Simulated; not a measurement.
# Timings for SiPSO: HF and r²SCAN

SiPSO (SMILES O=[Si]=P[S-]) has 4 atoms, and is taken here with a charge of −1 and with spin multiplicity 1. A run at the r²SCAN-D4/def2-SVPD level (98 basis functions) needed 12 s, on 1 thread of an Intel Xeon at 2.5 GHz (Skylake/Cascade Lake). Every run below took under a minute.

Neighbour distances: P–S 2.02 Å, Si–P 2.12 Å, Si–O 1.53 Å. Single points, run with an electronic-structure code. Hardware for each run: 1 thread of an Intel Xeon at 2.5 GHz (Skylake/Cascade Lake).
- r²SCAN-D4 (def2-SVPD, 98 functions; no search from other starts): 12 s; energy −1103.85005 hartree
- HF (STO-3G, 32 functions): 3.3 s; energy −1089.22086 hartree

No ratio is drawn from the two times, since the runs differ in settings. A busy host probably lengthened the runs of r²SCAN-D4/def2-SVPD and HF/STO-3G.

The r²SCAN-D4/def2-SVPD run was launched with `dft run input.yaml --threads 1 --pin off --max-ram 2610MiB --events-out events.jsonl --progress --plain --runs-dir runs`.

Times are wall-clock times, each measured once on a shared host, where other jobs can slow it. The times of the program are those of a development build of December 2026. Unless noted, its times include a search for a lower state from other starts. Results belong to these settings; their convergence is not shown here.
